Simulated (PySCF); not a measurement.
# C4H11AlCl3N: results and run times by method

C4H11AlCl3N (SMILES C[N+](C)(C)[AlH2-][C](Cl)(Cl)Cl) has 20 atoms, and is taken here as neutral and with spin multiplicity 1. An NMR calculation at the PBE0/pcSseg-1 level (236 basis functions) took 71 s in PySCF, on 1 thread of an Arm Neoverse V1. Every run below took under five minutes.

Neighbour distances include: C–Cl 1.79 to 1.80 Å, Al–N 2.07 Å, Al–C 2.03 Å, C–N 1.47 Å. NMR calculations, run with PySCF 2.14.0 (with in-house routines). Settings: pcSseg-1 (236 functions); density fitting. Hardware for each run: 1 thread of an Arm Neoverse V1.
- KT2: 70 s; mean C shielding 115.3 ppm, mean H shielding 28.34 ppm, HOMO–LUMO gap 4.54 eV
- PBE0 (also field gradients and fields on a grid): 71 s; mean C shielding 118.7 ppm, mean H shielding 28.50 ppm, HOMO–LUMO gap 6.96 eV

No cost ratio is given, since the runs differ in settings.

Each time is the wall time of a single run on a host shared with other jobs, which makes it rough. Results belong to these settings; their convergence is not shown here.
